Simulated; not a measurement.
# Timings for Rb3F3: PBE, PBE0 and more

Rb3F3 has 6 atoms, and is taken here with a charge of −1 and with spin multiplicity 2. A run at the PBE0-D4/def2-TZVPD level (219 basis functions) took 12 s, on 4 threads of an Arm Neoverse V1, building on an earlier run. Every run below took under a minute.

Neighbour distances: Rb–Rb 3.83 to 5.04 Å, Rb–F 2.44 to 2.78 Å. Single points, computed with an electronic-structure code. Settings: def2-TZVPD (219 functions); unrestricted; no search from other starts; core potential; started from an earlier run. Hardware for each run: 4 threads of an Arm Neoverse V1.

| Method | Energy (hartree) | Wall time |
| --- | --- | --- |
| PBE-D4 | −371.94457 | 9.0 s |
| r²SCAN-D4 | −372.14735 | 16 s |
| PBE0-D4 | −371.93209 | 12 s |

No ratio to PBE-D4 is drawn for r²SCAN-D4 or PBE0-D4, because of a start from an earlier run. The highest filled level lies above zero in at least one run, where the extra charge is then held only by the finite basis.

The PBE0-D4 run was launched with `dft run in.yaml --threads 4 --pin off --events-out ev --progress --plain --max-ram 3916MiB`.

Times are wall-clock times, each measured once on a host shared with other jobs, which makes it rough. The program was a development build of December 2026, and later builds may differ in speed. The results hold for the settings shown, and need not be converged.
